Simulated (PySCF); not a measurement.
# C4H4BeO: results and run times by method

C4H4BeO has 10 atoms, and is taken here with a charge of +2 and with spin multiplicity 1. A run at the PBE0-D3(BJ)/def2-TZVP level (198 basis functions) finished in 6.8 s in PySCF, on 1 thread of an AMD EPYC 7B13 (Zen 3). Every run below took under a minute.

Neighbour distances include: C–O 1.38 Å, C–C 1.39 to 1.45 Å, Be–O 1.84 Å, Be–C 1.91 to 1.93 Å. Single points, computed with PySCF 2.14.0 (with in-house routines). Settings: def2-TZVP (198 functions); density fitting. Each one ran with 1 thread of an AMD EPYC 7B13 (Zen 3).
- BLYP-D3(BJ): 18 s; energy −244.01188 hartree, HOMO–LUMO gap 4.07 eV
- BHandHLYP: 6.2 s; energy −243.93762 hartree, HOMO–LUMO gap 7.85 eV
- PBE0-D3(BJ): 6.8 s; energy −243.79531 hartree, HOMO–LUMO gap 6.37 eV

At the same numerical settings on the same kind of machine, PBE0-D3(BJ) took about 0.38 times as long as BLYP-D3(BJ). A ratio under one can come from fewer iterations or a quieter host.

Each time is the wall time of a single run on a host shared with other jobs, which makes it rough. The results hold for the settings shown, and need not be converged.
